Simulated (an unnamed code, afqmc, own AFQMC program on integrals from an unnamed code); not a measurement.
How long does CCSD(T) take for AlSO?

AlSO has 3 atoms, and is taken here as neutral and with spin multiplicity 2. A run at the CCSD(T)/def2-QZVPP level (197 basis functions) took 38 s in the unnamed code, on 4 threads of an Arm Neoverse V1.

Neighbour distances: S–O 1.60 Å, Al–O 1.72 Å. The geometry need not be a minimum. Single points, run with the unnamed code. Settings: unrestricted.

Method    Basis                       Energy (hartree)  Correlation energy (hartree)  Wall time  Hardware                                              Notes
PBE       cc-pVDZ (50 functions)      −715.44099        –                             2.6 s      1 thread, Intel Xeon Platinum 8581C (Emerald Rapids)
revPBE    cc-pVDZ (50 functions)      −715.67453        –                             2.6 s      1 thread, Intel Xeon Platinum 8581C (Emerald Rapids)
B97M-V    cc-pVDZ (50 functions)      −715.63653        –                             4.8 s      1 thread, Intel Xeon Platinum 8581C (Emerald Rapids)
r²SCAN    cc-pVDZ (50 functions)      −715.72769        –                             2.4 s      1 thread, Intel Xeon 6975P-C (Granite Rapids)
HF        cc-pVDZ (50 functions)      −714.30947        –                             1.2 s      1 thread, Intel Xeon Platinum 8581C (Emerald Rapids)
B3LYP     cc-pVDZ (50 functions)      −715.86093        –                             1.7 s      1 thread, Intel Xeon Platinum 8581C (Emerald Rapids)
PBE0      cc-pVDZ (50 functions)      −715.48885        –                             1.2 s      1 thread, Intel Xeon 6975P-C (Granite Rapids)
ωB97M-V   cc-pVDZ (50 functions)      −715.77719        –                             4.2 s      1 thread, Intel Xeon 6975P-C (Granite Rapids)
B2PLYP    cc-pVDZ (50 functions)      −715.50731        –                             1.9 s      1 thread, Intel Xeon Platinum 8581C (Emerald Rapids)  11 frozen orbitals
MP2       def2-QZVPP (197 functions)  −714.85263        −0.46626                      26 s       1 thread, Arm Neoverse V1                             11 frozen orbitals
RPA@PBE   cc-pVDZ (50 functions)      −714.82770        −0.55367                      3.4 s      1 thread, Intel Xeon Platinum 8581C (Emerald Rapids)  11 frozen orbitals
CCSD(T)   cc-pVDZ (50 functions)      −714.69179        −0.38232                      12 s       1 thread, Intel Xeon Platinum 8581C (Emerald Rapids)  no frozen orbitals
CCSD(T)   def2-TZVPP (115 functions)  −714.83955        −0.47549                      7.5 s      1 × NVIDIA H100 + 2 threads, AMD EPYC 7R13 (Zen 3)    11 frozen orbitals
CCSD(T)   def2-QZVPP (197 functions)  −714.89718        −0.51081                      38 s       4 threads, Arm Neoverse V1                            11 frozen orbitals
CCSDT(Q)  cc-pVDZ (50 functions)      −714.68042        −0.37094                      46 s       1 thread, Intel Xeon Platinum 8581C (Emerald Rapids)  11 frozen orbitals

No ratio to PBE/cc-pVDZ is drawn for the higher levels, because of different hardware or settings or searches for a lower state. MP2/def2-QZVPP gives 91 % of the correlation energy of CCSD(T)/def2-QZVPP.

The geometry is the same as above. Single point, computed with afqmc (an in-house AFQMC program). Settings: cc-pVDZ (50 functions); unrestricted; 15 correlated electrons; integrals made beforehand. AFQMC/HF (phaseless, with the HF trial state; statistical error 3.63 millihartree) result: energy −714.68364 hartree.

The CCSD(T)/def2-QZVPP run was launched with:
    dft run in.yaml --threads 4 --pin off --events-out ev --progress --plain --max-ram 9574MiB

Times are wall-clock times, each measured once on a shared host, where other jobs can slow it. Other jobs may have used the GPU too. The unnamed code was a development build of December 2026, and later builds may differ in speed. Unless noted, its times include a search for a lower state from other starts. Results belong to these settings; their convergence is not shown here.
